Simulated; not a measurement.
What PBE and CCSD(T) cost for MnF3

MnF3 has 4 atoms, and is taken here with a charge of +1 and with spin multiplicity 4, which need not be its ground state. A run at the CCSD(T)/def2-TZVPP level (157 basis functions) needed 2.3 min, on 2 threads of an Intel Xeon 6975P-C (Granite Rapids), building on an earlier run.

Neighbour distances: Mn–F 1.72 to 1.75 Å. Single points, run with an electronic-structure code. Settings: unrestricted; no search from other starts; started from an earlier run. Hardware for each run: 2 threads of an Intel Xeon 6975P-C (Granite Rapids).

Method     Basis                       Energy (hartree)  Correlation energy (hartree)  Wall time  Notes
LDA        def2-TZVP (138 functions)   −1446.12134       –                             0.85 s
PBE-D4     def2-TZVP (138 functions)   −1449.86983       –                             1.6 s
r²SCAN-D4  def2-TZVP (138 functions)   −1450.21812       –                             2.8 s
B3LYP-D4   def2-TZVP (138 functions)   −1450.35395       –                             2.7 s
BHLYP-D4   def2-TZVP (138 functions)   −1450.12237       –                             7.0 s
PBE0-D4    def2-TZVP (138 functions)   −1449.81225       –                             3.5 s
CCSD(T)    def2-TZVPP (157 functions)  −1449.11006       −1.24549                      2.3 min    8 frozen orbitals

No ratio to PBE-D4/def2-TZVP is drawn for the higher levels, because of different settings or a start from an earlier run. ⟨S²⟩ of the unrestricted determinant reaches 5.49, against 3.75 for a pure spin state. The T1 diagnostic reaches 0.087, so coupled cluster is less dependable here than usual.

The CCSD(T)/def2-TZVPP run was launched with:
    dft run in.yaml --threads 2 --pin off --events-out ev --progress --plain --max-ram 4352MiB

Each time is the wall time of a single run on a host shared with other jobs, which makes it rough. The times of the program are those of a development build of December 2026. Results belong to these settings; their convergence is not shown here.
